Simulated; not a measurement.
# How long does r²SCAN take for C4H9FO2?

C4H9FO2 (SMILES COC(C)OCF) has 16 atoms, and is taken here as neutral and with spin multiplicity 1. A run at the r²SCAN-D4/def2-SVP level (143 basis functions) took 2.4 s, on 4 threads of an Arm Neoverse V1.

Neighbour distances: C–F 1.38 Å, C–O 1.37 to 1.41 Å, C–C 1.52 Å, C–H 1.09 to 1.11 Å. Single points, computed with an electronic-structure code. Hardware for each run: 4 threads of an Arm Neoverse V1.

| Method | Basis | Energy (hartree) | Wall time | Notes |
| --- | --- | --- | --- | --- |
| r²SCAN-D4 | def2-SVP (143 functions) | −407.58969 | 2.4 s | no search from other starts |
| HF | STO-3G (44 functions) | −400.58667 | 0.20 s |  |

No ratio is drawn from the two times, since the runs differ in settings.

The r²SCAN-D4/def2-SVP run was launched with `dft run input.yaml --threads 4 --pin off --max-ram 7830MiB --events-out events.jsonl --progress --plain --runs-dir runs`.

Each time is the wall time of a single run on a shared host, where other jobs can slow it. The times of the program are those of a development build of December 2026. Unless noted, its times include a search for a lower state from other starts. The results hold for the settings shown, and need not be converged.
